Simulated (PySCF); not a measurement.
# The cost of calculations on C7H12Ge

C7H12Ge (SMILES CCC[C]1=CC=[CH][GeH2]1) has 20 atoms, and is taken here as neutral and with spin multiplicity 1. An NMR calculation at the PBE0/pcSseg-1 level (220 basis functions) needed 3.0 min in PySCF, on 1 thread of an Intel Xeon at 2.5 GHz. Every run below took under five minutes.

Neighbour distances: Ge–C 1.94 to 1.96 Å, C–C 1.35 to 1.53 Å, Ge–H 1.54 Å, C–H 1.09 to 1.11 Å. NMR calculations, run with PySCF 2.14.0 (with in-house routines). Settings: pcSseg-1 (220 functions); density fitting. Each run used 1 thread of an Intel Xeon at 2.5 GHz.
- KT2: 2.9 min; mean C shielding 91.7 ppm, mean H shielding 27.87 ppm, HOMO–LUMO gap 3.31 eV
- PBE0 (also field gradients and fields on a grid): 3.0 min; mean C shielding 87.3 ppm, mean H shielding 27.96 ppm, HOMO–LUMO gap 5.20 eV

No ratio is drawn from the two times, since the runs differ in settings.

Each time is the wall time of a single run on a host shared with other jobs, which makes it rough. The results hold for the settings shown, and need not be converged.
